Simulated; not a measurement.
# GaNH4: results and run times by method

GaNH4 has 6 atoms, and is taken here as neutral and with spin multiplicity 1. A run at the CCSD(T)/def2-TZVPP level (135 basis functions) needed 7.0 s, on 2 threads of an Intel Xeon 6975P-C (Granite Rapids). Every run below took under ten seconds.

Neighbour distances: Ga–N 1.70 Å, Ga–H 1.53 Å, N–H 1.01 Å, H–H 0.75 Å. No bond of normal length joins GaNH2 and H2, which come within 2.76 Å. Single points, computed with an electronic-structure code. Each run used 2 threads of an Intel Xeon 6975P-C (Granite Rapids).

| Method | Basis | Energy (hartree) | Correlation energy (hartree) | HOMO–LUMO gap (eV) | Wall time | Notes |
| --- | --- | --- | --- | --- | --- | --- |
| LDA | def2-TZVPP (135 functions) | −1978.43221 | – | – | 0.50 s |  |
| PBE-D4 | def2-TZVPP (135 functions) | −1981.59044 | – | – | 0.70 s |  |
| B97M-V | def2-TZVPP (135 functions) | −1981.56798 | – | – | 2.4 s |  |
| r²SCAN-D4 | def2-TZVPP (135 functions) | −1981.90460 | – | – | 1.1 s |  |
| HF | STO-3G (27 functions) | −1956.85289 | – | – | 0.10 s |  |
| B3LYP-D4 | def2-TZVPP (135 functions) | −1982.01083 | – | – | 0.95 s |  |
| PBE0-D4 | def2-TZVPP (135 functions) | −1981.62275 | – | 5.23 | 0.95 s |  |
| ωB97M-V | def2-TZVPP (135 functions) | −1981.80467 | – | – | 2.8 s |  |
| PBE-QIDH | def2-TZVPP (135 functions) | −1981.27549 | – | – | 2.2 s | 10 frozen orbitals |
| MP2 | def2-QZVPP (266 functions) | −1980.73452 | −0.74978 | – | 6.5 s | 10 frozen orbitals |
| RPA@PBE | def2-TZVPP (135 functions) | −1980.66713 | −0.77207 | – | 1.9 s | 10 frozen orbitals |
| CCSD(T) | def2-TZVPP (135 functions) | −1980.45262 | −0.51268 | – | 7.0 s | 10 frozen orbitals |

With matching settings and hardware, PBE-QIDH/def2-TZVPP took about 0.90 times as long as B97M-V/def2-TZVPP, RPA@PBE/def2-TZVPP about 0.79 times and CCSD(T)/def2-TZVPP about 2.9 times. A ratio under one can come from fewer iterations or a quieter host. No ratio to B97M-V/def2-TZVPP is drawn for B3LYP-D4/def2-TZVPP, PBE0-D4/def2-TZVPP or MP2/def2-QZVPP, because of different settings or a very short run.

The CCSD(T)/def2-TZVPP run was launched with `dft run in.yaml --threads 2 --pin off --events-out ev --progress --plain --max-ram 4352MiB`.

Each time is the wall time of a single run on a shared host, where other jobs can slow it. The program was a development build of December 2026, and later builds may differ in speed. Unless noted, its times include a search for a lower state from other starts. Results belong to these settings; their convergence is not shown here.
